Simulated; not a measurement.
# Si48HF7: results and run times by method

The system is a slab of composition Si48HF7. A run at the HSE06 level (56 atoms, 2×2×1 k mesh) took 60 s, on one NVIDIA GB300 GPU and 8 threads of an Arm Neoverse V2. Every run below took under five minutes.

Cell: 56 atoms, edges of 7.683, 7.683 and 31.967 Å, angles of 90°, 90° and 120°. Single point with forces, populations and analysis of states, computed with an electronic-structure code. Settings: plane waves to 420 eV with PAW; a 2×2×1 k mesh; no spin polarisation. HSE06 took 60 s on one NVIDIA GB300 GPU and 8 threads of an Arm Neoverse V2. Result: gap 1.38 eV, largest force 0.366 eV/Å.

Starting cell: 56 atoms, edges of 7.683, 7.683 and 31.967 Å, angles of 90°, 90° and 120°. Its atoms' positions may differ from those above. Relaxation of the atoms, run with an electronic-structure code. Further output: populations. Settings: plane waves to 420 eV with PAW; a 3×3×1 k mesh; no spin polarisation. PBEsol took 14 s on one NVIDIA GB300 GPU and 8 threads of an Arm Neoverse V2. Result: gap 0.64 eV.

The HSE06 run was launched with `dft run in.yaml --threads 8 --pin off --max-ram 118750MiB --runs-dir r --events-out ev --progress --plain --backend cuda --devices 0,`.

Times are wall-clock times, each measured once on a host shared with other jobs, which makes it rough. Other jobs may have used the GPU too. The times of the program are those of a development build of December 2026. Gaps lie between the cell's highest filled and lowest empty level on the k mesh. The results hold for the settings shown, and need not be converged.
